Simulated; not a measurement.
# Timings for CH6BeInN: r²SCAN and PBE0

CH6BeInN has 10 atoms, and is taken here as neutral and with spin multiplicity 3, which need not be its ground state. A run at the PBE0/def2-TZVPD level (206 basis functions) took 31 s, on 2 threads of an Intel Xeon at 2.5 GHz (Skylake/Cascade Lake). Every run below took under a minute.

Neighbour distances include: In–N 2.39 Å, Be–In 2.75 Å, Be–N 1.66 Å, Be–C 1.80 Å. Single point, run with an electronic-structure code. Settings: def2-TZVPD (206 functions); unrestricted; core potential. PBE0 took 31 s on 2 threads of an Intel Xeon at 2.5 GHz (Skylake/Cascade Lake). Result: energy −301.18408 hartree.

Another geometry was used too. Neighbour distances include: In–N 2.27 Å, Be–In 2.79 Å, Be–N 1.72 Å, Be–C 1.80 Å. Single point, run with an electronic-structure code. Settings: def2-SVP (93 functions); unrestricted; no search from other starts; core potential. r²SCAN-D4 took 7.5 s on 2 threads of an Intel Xeon at 2.5 GHz (Skylake/Cascade Lake). Result: energy −301.18978 hartree.

The PBE0/def2-TZVPD run was launched with `dft run input.yaml --threads 2 --pin off --max-ram 4350MiB --events-out events.jsonl --progress --plain --runs-dir runs`.

Each time is the wall time of a single run on a shared host, where other jobs can slow it. The times of the program are those of a development build of December 2026. Unless noted, its times include a search for a lower state from other starts. The results hold for the settings shown, and need not be converged.
